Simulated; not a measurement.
# Timings for C4H12AlN: LDA, CCSD(T) and more

C4H12AlN (SMILES CC(C)(C)[NH][AlH2]) has 18 atoms, and is taken here as neutral and with spin multiplicity 1. A run at the CCSD(T)/def2-SVP level (148 basis functions) needed 30 s, on 4 threads of an Arm Neoverse V1. Every run below took under a minute.

Neighbour distances include: Al–N 1.77 Å, C–N 1.46 Å, C–C 1.52 to 1.53 Å, Al–H 1.58 to 1.59 Å. Single points, computed with an electronic-structure code. Each one ran with 4 threads of an Arm Neoverse V1.

| Method | Basis | Energy (hartree) | Correlation energy (hartree) | HOMO–LUMO gap (eV) | Dipole (D) | Wall time | Notes |
| --- | --- | --- | --- | --- | --- | --- | --- |
| LDA | def2-TZVPP (365 functions) | −453.91435 | – | 4.23 | – | 3.0 s |  |
| BLYP-D4 | def2-TZVPP (365 functions) | −456.85449 | – | 4.26 | – | 4.7 s |  |
| B97M-V | def2-TZVPP (365 functions) | −456.89156 | – | 4.71 | – | 21 s |  |
| r²SCAN-D4 | def2-TZVPP (365 functions) | −456.78745 | – | 4.81 | 1.51 | 11 s | also forces |
| HSE06-D4 | def2-TZVPP (365 functions) | −456.55546 | – | 5.48 | – | 8.5 s |  |
| PBE0-D4 | def2-TZVPP (365 functions) | −456.57602 | – | 6.25 | – | 7.5 s |  |
| ωB97X-V | def2-TZVPP (365 functions) | −456.84692 | – | 10.49 | – | 18 s |  |
| PBE-QIDH | def2-TZVPP (365 functions) | −456.45240 | – | – | – | 16 s | 10 frozen orbitals |
| MP2 | def2-TZVPP (365 functions) | −455.94690 | −1.00876 | – | – | 11 s | 10 frozen orbitals |
| RPA@PBE | def2-TZVPP (365 functions) | −456.58763 | −1.71357 | – | – | 18 s | 10 frozen orbitals |
| CCSD(T) | def2-SVP (148 functions) | −455.54583 | −0.92692 | – | – | 30 s | 10 frozen orbitals |

With matching settings and hardware, PBE-QIDH/def2-TZVPP took about 5.4 times as long as LDA/def2-TZVPP, MP2/def2-TZVPP about 3.7 times and RPA@PBE/def2-TZVPP about 5.9 times. No ratio to LDA/def2-TZVPP is drawn for r²SCAN-D4/def2-TZVPP or CCSD(T)/def2-SVP, since the runs differ in settings.

The CCSD(T)/def2-SVP run was launched with `dft run in.yaml --threads 4 --pin off --events-out ev --progress --plain --max-ram 11315MiB`.

Each time is the wall time of a single run on a host shared with other jobs, which makes it rough. The times of the program are those of a development build of December 2026. Unless noted, its times include a search for a lower state from other starts. Results belong to these settings; their convergence is not shown here.
